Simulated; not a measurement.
# How long does r²SCAN take for Cu3P?

The system is a crystal of composition Cu3P. A run at the r²SCAN level (8 atoms, 12×12×6 k mesh) took 3.7 min, on 2 threads of an Arm Neoverse V2. Every run below took under five minutes.

Cell: 8 atoms, space group P-3m1, edges of 4.046, 4.046 and 7.346 Å, angles of 90°, 90° and 120°, 13.02 Å³ per atom. Single points with forces, stress, bands on a path, DOS, Bader charges and populations, run with an electronic-structure code. Settings: a 12×12×6 k mesh; no spin polarisation. Hardware for each run: 2 threads of an Arm Neoverse V2.
- LDA (plane waves to 420 eV with PAW; also fields on a grid): 2.1 min; no gap, pressure −11.0 GPa, largest force 0.154 eV/Å
- PBE (plane waves to 420 eV with PAW): 2.1 min; no gap, pressure 0.0 GPa, largest force 0.001 eV/Å
- r²SCAN (plane waves to 500 eV with PAW; also fields on a grid): 3.7 min; no gap, pressure −4.3 GPa, largest force 0.103 eV/Å

No ratio to PBE is drawn for r²SCAN, since the runs differ in settings.

The r²SCAN run was launched with `dft run input.yaml --threads 2 --pin off --max-ram 5120MiB --backend cpu --events-out ev --progress --plain --runs-dir out`.

Each time is the wall time of a single run on a shared host, where other jobs can slow it. The times of the program are those of a development build of December 2026. The results hold for the settings shown, and need not be converged.
